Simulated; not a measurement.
C2H8AlNO: results and run times by method

C2H8AlNO has 13 atoms, and is taken here as neutral and with spin multiplicity 1. A run at the CCSD(T)/def2-TZVPP level (278 basis functions) took 3.8 min, on 4 threads of an Arm Neoverse V1.

Neighbour distances include: Al–O 1.96 Å, Al–C 1.95 to 1.97 Å, C–O 1.52 Å, C–N 1.47 Å. Single points, computed with an electronic-structure code. Each one ran with 4 threads of an Arm Neoverse V1.

Method     Basis                       Energy (hartree)  Correlation energy (hartree)  HOMO–LUMO gap (eV)  Dipole (D)  Wall time  Notes
PBE-D4     def2-TZVPP (278 functions)  −453.10685        –                             4.01                1.51        2.8 s      also forces
r²SCAN-D4  def2-TZVPP (278 functions)  −453.35321        –                             4.80                1.56        5.5 s      also forces
B3LYP-D4   def2-TZVPP (278 functions)  −453.54260        –                             5.81                1.56        5.5 s      also forces
PBE0-D4    def2-TZVPP (278 functions)  −453.14553        –                             6.33                –           3.2 s
ωB97X-V    def2-TZVPP (278 functions)  −453.39305        –                             10.68               –           9.0 s
B2PLYP     def2-TZVPP (278 functions)  −453.21071        –                             –                   –           6.5 s      9 frozen orbitals
MP2        def2-QZVPP (538 functions)  −452.65355        −0.95189                      –                   –           28 s       9 frozen orbitals
CCSD(T)    def2-TZVPP (278 functions)  −452.65134        −0.96718                      –                   –           3.8 min    9 frozen orbitals

At the same numerical settings on the same kind of machine, r²SCAN-D4/def2-TZVPP took about 2.0 times as long as PBE-D4/def2-TZVPP, and B3LYP-D4/def2-TZVPP about 2.0 times. No ratio to PBE-D4/def2-TZVPP is drawn for the other higher levels, since the runs differ in settings.

The CCSD(T)/def2-TZVPP run was launched with:
    dft run in.yaml --threads 4 --pin off --events-out ev --progress --plain --max-ram 10444MiB

Times are wall-clock times, each measured once on a shared host, where other jobs can slow it. The program was a development build of December 2026, and later builds may differ in speed. Unless noted, its times include a search for a lower state from other starts. The results hold for the settings shown, and need not be converged.
